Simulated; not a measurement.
# The cost of calculations on HfS2

HfS2 has 3 atoms, and is taken here with a charge of −1 and with spin multiplicity 2. A run at the CCSD(T)/def2-TZVPPD level (161 basis functions) finished in 46 s, on 4 threads of an Intel Xeon at 2.5 GHz, building on an earlier run.

Neighbour distances: Hf–S 2.28 Å. Single points, run with an electronic-structure code. Settings: unrestricted; no search from other starts; core potential; started from an earlier run. Hardware for each run: 4 threads of an Intel Xeon at 2.5 GHz.

| Method | Basis | Energy (hartree) | Correlation energy (hartree) | Wall time | Notes |
| --- | --- | --- | --- | --- | --- |
| PBE-D4 | def2-TZVPD (135 functions) | −844.25284 | – | 3.5 s |  |
| revPBE-D4 | def2-TZVPD (135 functions) | −844.48099 | – | 3.9 s |  |
| r²SCAN-D4 | def2-TZVPD (135 functions) | −844.53242 | – | 7.0 s |  |
| B3LYP-D4 | def2-TZVPD (135 functions) | −844.61948 | – | 5.5 s | also forces |
| PBE0-D4 | def2-TZVPD (135 functions) | −844.27412 | – | 4.9 s |  |
| r²SCANh-D4 | def2-TZVPD (135 functions) | −844.50957 | – | 8.5 s |  |
| B2PLYP | def2-TZVPD (135 functions) | −844.19665 | – | 7.0 s | 10 frozen orbitals |
| MP2 | def2-TZVPD (135 functions) | −843.30606 | −0.61723 | 3.2 s | 10 frozen orbitals |
| RPA@PBE | def2-TZVPD (135 functions) | −843.60696 | −0.97261 | 5.5 s | 10 frozen orbitals |
| CCSD(T) | def2-TZVPPD (161 functions) | −843.39946 | −0.70881 | 46 s | 10 frozen orbitals |

No ratio to PBE-D4/def2-TZVPD is drawn for the higher levels, because of different settings or a start from an earlier run.

The CCSD(T)/def2-TZVPPD run was launched with `dft run in.yaml --threads 4 --pin off --events-out ev --progress --plain --max-ram 3916MiB`.

Each time is the wall time of a single run on a host shared with other jobs, which makes it rough. The times of the program are those of a development build of December 2026. Results belong to these settings; their convergence is not shown here.
